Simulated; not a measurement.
# CH7AlSi at 6 levels of theory: results, times and hardware

CH7AlSi has 10 atoms, and is taken here as neutral and with spin multiplicity 1. A run at the CCSD(T)/def2-TZVPP level (213 basis functions) took 45 s, on 2 threads of an Arm Neoverse V2.

Neighbour distances include: Al–Si 2.38 Å, Si–C 1.98 Å, Al–C 1.91 Å, Si–H 1.64 to 1.66 Å. No bond of normal length joins CH5AlSi and H2, which come within 2.47 Å. Single points, run with an electronic-structure code. Settings: def2-TZVPP (213 functions). Each run used 2 threads of an Arm Neoverse V2.
- PBE-D4: 2.3 s; energy −573.84064 hartree
- r²SCAN-D4: 4.7 s; energy −574.10555 hartree
- B3LYP-D4: 2.7 s; energy −574.24880 hartree
- PBE0-D4: 3.1 s; energy −573.89975 hartree, HOMO–LUMO gap 4.98 eV
- ωB97M-V: 10 s; energy −574.10761 hartree
- CCSD(T) (11 frozen orbitals): 45 s; energy −573.20654 hartree, correlation energy −0.48352 hartree

At the same numerical settings on the same kind of machine, r²SCAN-D4 took about 2.1 times as long as PBE-D4, ωB97M-V about 4.4 times and CCSD(T) about 20 times.

The CCSD(T) run was launched with `dft run in.yaml --threads 2 --pin off --events-out ev --progress --plain --max-ram 4352MiB`.

Each time is the wall time of a single run on a shared host, where other jobs can slow it. The program was a development build of December 2026, and later builds may differ in speed. Unless noted, its times include a search for a lower state from other starts. Results belong to these settings; their convergence is not shown here.
